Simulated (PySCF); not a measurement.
# C5H6N2O: results and run times by method

C5H6N2O (SMILES C=CNC(=O)CC#N) has 14 atoms, and is taken here as neutral and with spin multiplicity 1. An NMR calculation at the CAM-B3LYP/pcSseg-1 level (166 basis functions) needed 25 s in PySCF, on 1 thread of an Arm Neoverse V1. Every run below took under a minute.

Neighbour distances include: C–O 1.21 Å, C–N 1.14 to 1.39 Å, C–C 1.32 to 1.54 Å, N–H 1.01 Å. NMR calculations, run with PySCF 2.14.0 (with in-house routines). Settings: density fitting. Hardware for each run: 1 thread of an Arm Neoverse V1.
- CAM-B3LYP (pcSseg-1, 166 functions): 25 s; mean C shielding 74.2 ppm, mean H shielding 26.76 ppm, HOMO–LUMO gap 8.85 eV
- LC-ωPBE (def2-SVP, 142 functions; continuum solvent, methanol): 18 s; mean C shielding 93.8 ppm, mean H shielding 26.75 ppm, HOMO–LUMO gap 11.41 eV

No ratio is drawn from the two times, since the runs differ in settings.

Times are wall-clock times, each measured once on a shared host, where other jobs can slow it. Results belong to these settings; their convergence is not shown here.
